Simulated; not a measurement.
# The cost of calculations on BeHSe

BeHSe has 3 atoms, and is taken here as neutral and with spin multiplicity 4, which need not be its ground state. A run at the CCSD(T)/def2-QZVPP level (155 basis functions) finished in 1.9 min, on 1 thread of an Arm Neoverse V2.

Neighbour distances: Be–Se 2.22 Å, Be–H 1.46 Å. Single points, computed with an electronic-structure code. Settings: def2-QZVPP (155 functions). Hardware for each run: 1 thread of an Arm Neoverse V2.

| Method | Energy (hartree) | Correlation energy (hartree) | Wall time | Notes |
| --- | --- | --- | --- | --- |
| BLYP | −2416.85596 | – | 7.5 s | unrestricted |
| PBE | −2416.42925 | – | 6.5 s | unrestricted |
| B97M-V | −2416.39883 | – | 29 s | unrestricted |
| r²SCAN | −2416.80208 | – | 16 s | unrestricted |
| HF | −2415.02089 | – | 11 s | unrestricted |
| B3LYP | −2416.86598 | – | 5.5 s | unrestricted |
| PBE0 | −2416.50948 | – | 5.5 s | unrestricted |
| ωB97M-V | −2416.66270 | – | 31 s | unrestricted |
| B2PLYP | −2416.38441 | – | 12 s | 15 frozen orbitals; unrestricted |
| CCSD(T) | −2415.22046 | −0.20756 | 1.9 min | 15 frozen orbitals; restricted open-shell |

No ratio to PBE is drawn for the higher levels, because of different settings or searches for a lower state.

The CCSD(T) run was launched with `dft run in.yaml --threads 1 --pin off --events-out ev --progress --plain --max-ram 2393MiB`.

Times are wall-clock times, each measured once on a host shared with other jobs, which makes it rough. The times of the program are those of a development build of December 2026. Unless noted, its times include a search for a lower state from other starts. The results hold for the settings shown, and need not be converged.
